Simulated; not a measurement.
# What PBEsol and r²SCAN cost for ZrTi2Al9

The system is a crystal of composition ZrTi2Al9. A relaxation of cell and atoms at the r²SCAN level (12 atoms, 6×6×6 k mesh) took 81 s, on 2 threads of an Arm Neoverse V2. Every run below took under five minutes.

Starting cell: 12 atoms, space group P-3m1, edges of 5.655, 5.655 and 6.926 Å, angles of 90°, 90° and 120°, 15.98 Å³ per atom. Relaxation of cell and atoms, run with an electronic-structure code. Settings: plane waves to 500 eV with PAW; a 6×6×6 k mesh; no spin polarisation. r²SCAN took 81 s on 2 threads of an Arm Neoverse V2. Result: relaxed volume 16.02 Å³/atom, no gap.

Starting cell: 12 atoms, space group P-3m1, edges of 5.642, 5.642 and 6.909 Å, angles of 90°, 90° and 120°, 15.87 Å³ per atom. Relaxation of cell and atoms, run with an electronic-structure code. Settings: plane waves to 420 eV with PAW; a 6×6×6 k mesh; no spin polarisation. PBEsol took 24 s on 2 threads of an Intel Xeon 6975P-C (Granite Rapids). Result: relaxed volume 15.91 Å³/atom, no gap.

The r²SCAN run was launched with `dft run input.yaml --threads 2 --pin off --max-ram 5120MiB --backend cpu --events-out ev --progress --plain --runs-dir out`.

Times are wall-clock times, each measured once on a host shared with other jobs, which makes it rough. The times of the program are those of a development build of December 2026. Results belong to these settings; their convergence is not shown here.
